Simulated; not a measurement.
What LDA and r²SCAN cost for MgS2

The system is a crystal of composition MgS2. A relaxation of cell and atoms at the r²SCAN level (6 atoms, 6×6×4 k mesh) needed 5.3 min, on 1 thread of an Intel Xeon Platinum 8488C (Sapphire Rapids). Every run below took under ten minutes.

Starting cell: 6 atoms, space group C2/c, edges of 4.622, 4.622 and 7.982 Å, angles of 114.9°, 114.9° and 54.2°, 20.29 Å³ per atom. Relaxation of cell and atoms, computed with an electronic-structure code. Settings: plane waves to 500 eV with PAW; a 6×6×4 k mesh; no spin polarisation. r²SCAN took 5.3 min on 1 thread of an Intel Xeon Platinum 8488C (Sapphire Rapids). Result: relaxed volume 20.54 Å³/atom, gap 1.37 eV.

Starting cell: 6 atoms, space group C2/c, edges of 4.977, 4.977 and 6.896 Å, angles of 103.6°, 103.6° and 44.7°, 19.36 Å³ per atom. Relaxation of cell and atoms, run with an electronic-structure code. Settings: plane waves to 420 eV with PAW; an 8×8×4 k mesh; no spin polarisation. LDA took 13 s on 1 thread of an AMD EPYC 9R45 (Zen 5). Result: relaxed volume 19.40 Å³/atom, gap 0.92 eV.

The r²SCAN run was launched with:
    dft run input.yaml --threads 1 --pin off --max-ram 2560MiB --backend cpu --events-out ev --progress --plain --runs-dir out

Each time is the wall time of a single run on a host shared with other jobs, which makes it rough. The program was a development build of December 2026, and later builds may differ in speed. Gaps are read on the k mesh, which can miss the band edges. Results belong to these settings; their convergence is not shown here.
